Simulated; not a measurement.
# Zr31NbO64 at 3 levels of theory: results, times and hardware

The system is a supercell of composition Zr31NbO64. A run at the HSE06 level (96 atoms, 1×1×1 k mesh) needed 85 s, on one NVIDIA H100 GPU and 4 threads of an AMD EPYC 7R13 (Zen 3), building on an earlier run. Every run below took under five minutes.

Cell: 96 atoms, edges of 10.241, 10.241 and 10.568 Å, angles of 90°, 11.55 Å³ per atom. Single points with forces, run with an electronic-structure code. Settings: spin-polarised; total moment held. Each one ran with one NVIDIA H100 GPU and 4 threads of an AMD EPYC 7R13 (Zen 3).

| Method | Basis | k mesh | Gap (eV) | Largest force (eV/Å) | Net moment (μB) | Wall time | Notes |
| --- | --- | --- | --- | --- | --- | --- | --- |
| PBE | PAW (an earlier set), 420 eV | 2×2×2 shifted | 0.58 | 0.093 | 1.00 | 25 s | started from an earlier run; also populations, field gradients and analysis of states |
| r²SCAN | PAW (an earlier set), 500 eV | 1×1×1 | 0.97 | 0.049 | 1.00 | 4.9 s |  |
| HSE06 | PAW (an earlier set), 420 eV | 1×1×1 | 2.26 | 0.097 | 1.00 | 85 s | started from an earlier run; also populations, field gradients and analysis of states |

No ratio to PBE is drawn for r²SCAN or HSE06, since the runs differ in settings.

Times are wall-clock times, each measured once on a host shared with other jobs, which makes it rough. Other jobs may have used the GPU too. The program was a development build of December 2026, and later builds may differ in speed. With spin, its times can include a search for a lower state. Gaps lie between the cell's highest filled and lowest empty level on the k mesh. The results hold for the settings shown, and need not be converged.
